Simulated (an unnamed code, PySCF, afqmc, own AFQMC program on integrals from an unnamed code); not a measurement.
# C2H5O at 16 levels of theory: results, times and hardware

C2H5O has 8 atoms, and is taken here as neutral and with spin multiplicity 2. A run at the CCSD(T)/def2-QZVPP level (321 basis functions) finished in 27 s in the unnamed code, on one NVIDIA H100 GPU and 1 thread of an AMD EPYC 7R13 (Zen 3).

Neighbour distances: C–O 1.34 to 1.40 Å, C–H 1.09 to 1.11 Å. Single points, run with the unnamed code. Settings: unrestricted. Each one ran with one NVIDIA H100 GPU and 1 thread of an AMD EPYC 7R13 (Zen 3).

| Method | Basis | Energy (hartree) | Correlation energy (hartree) | Wall time | Notes |
| --- | --- | --- | --- | --- | --- |
| PBE | def2-TZVP (123 functions) | −154.23180 | – | 4.8 s |  |
| r²SCAN | def2-TZVP (123 functions) | −154.33647 | – | 4.0 s |  |
| B3LYP | def2-TZVP (123 functions) | −154.43121 | – | 6.5 s |  |
| PBE0 | def2-TZVP (123 functions) | −154.24397 | – | 3.8 s |  |
| ωB97M-V | def2-TZVP (123 functions) | −154.34815 | – | 9.5 s |  |
| B2PLYP | def2-TZVP (123 functions) | −154.29239 | – | 8.0 s | 3 frozen orbitals |
| CCSD(T) | def2-TZVPP (163 functions) | −154.11758 | −0.61294 | 5.5 s | 3 frozen orbitals |
| CCSD(T) | def2-QZVPP (321 functions) | −154.16165 | −0.64943 | 27 s | 3 frozen orbitals |
| CCSDT(Q) | def2-SVP (67 functions) | −153.82228 | −0.49794 | 52 s | 3 frozen orbitals |

No ratio to PBE/def2-TZVP is drawn for the higher levels, because of different settings or searches for a lower state. A busy host probably lengthened several of these runs.

Another geometry was used too. Neighbour distances: C–O 1.35 to 1.41 Å, C–H 1.08 to 1.10 Å. Single points, computed with the unnamed code. Settings: unrestricted. Each one ran with 2 threads of an Intel Xeon 6975P-C (Granite Rapids).

| Method | Basis | Energy (hartree) | Correlation energy (hartree) | Wall time | Notes |
| --- | --- | --- | --- | --- | --- |
| PBE-D4 | def2-TZVPP (163 functions) | −154.23702 | – | 1.1 s |  |
| MP2 | def2-QZVPP (321 functions) | −154.11396 | −0.60098 | 8.0 s | 3 frozen orbitals |
| RPA@PBE | def2-TZVPP (163 functions) | −154.40618 | −0.93607 | 2.2 s | 3 frozen orbitals |

No ratio to PBE-D4/def2-TZVPP is drawn for MP2/def2-QZVPP or RPA@PBE/def2-TZVPP, because of different settings or searches for a lower state.

Neighbour distances: C–O 1.34 to 1.40 Å, C–H 1.09 to 1.11 Å. Single point, run with afqmc (an in-house AFQMC program). Settings: def2-SVP (67 functions); unrestricted; 19 correlated electrons; integrals made beforehand. AFQMC/HF (phaseless, with the HF trial state; statistical error 1.22 millihartree), on one NVIDIA H100 GPU and 2 threads of an AMD EPYC 7R13 (Zen 3). Result: energy −153.82330 hartree.

Neighbour distances: C–O 1.34 to 1.40 Å, C–H 1.09 to 1.11 Å. Single points, computed with PySCF 2.14.0 (with in-house routines). Settings: def2-TZVP (123 functions); unrestricted; density fitting. Each run used 1 thread of an Arm Neoverse N1.

| Method | Energy (hartree) | Dipole (D) |
| --- | --- | --- |
| PBE-D3(BJ) | −154.23548 | 1.24 |
| r²SCAN-D3(BJ) | −154.33747 | 1.23 |
| HF | −153.50280 | 1.33 |
| B3LYP-D3(BJ) | −154.43724 | 1.28 |

The CCSD(T)/def2-QZVPP run was launched with `dft run in.yaml --threads 1 --pin off --events-out ev --progress --plain --max-ram 16896MiB --backend cuda --devices 0, --max-vram 18GiB`.

Each time is the wall time of a single run on a shared host, where other jobs can slow it. Other jobs may have used the GPU too. The times of the unnamed code are those of a development build of December 2026. Unless noted, its times include a search for a lower state from other starts. Results belong to these settings; their convergence is not shown here.
